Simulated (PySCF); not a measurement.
# Timings for C3H13NSi2: PW91 and PBE0

C3H13NSi2 (SMILES CCCN([SiH3])[SiH3]) has 19 atoms, and is taken here as neutral and with spin multiplicity 1. An NMR calculation at the PBE0/pcSseg-1 level (181 basis functions) finished in 31 s in PySCF, on 1 thread of an Intel Xeon Platinum 8488C (Sapphire Rapids). Every run below took under a minute.

Neighbour distances include: Si–N 1.74 Å, C–N 1.45 Å, C–C 1.52 to 1.53 Å, Si–H 1.46 to 1.47 Å. NMR calculations, computed with PySCF 2.14.0 (with in-house routines). Settings: pcSseg-1 (181 functions); density fitting. Each run used 1 thread of an Intel Xeon Platinum 8488C (Sapphire Rapids).

| Method | Mean C shielding (ppm) | Mean H shielding (ppm) | HOMO–LUMO gap (eV) | Wall time | Notes |
| --- | --- | --- | --- | --- | --- |
| PW91 | 145.8 | 28.44 | 5.04 | 35 s |  |
| PBE0 | 153.1 | 28.61 | 7.18 | 31 s | also field gradients |

No cost ratio is given, since the runs differ in settings.

Times are wall-clock times, each measured once on a host shared with other jobs, which makes it rough. The results hold for the settings shown, and need not be converged.
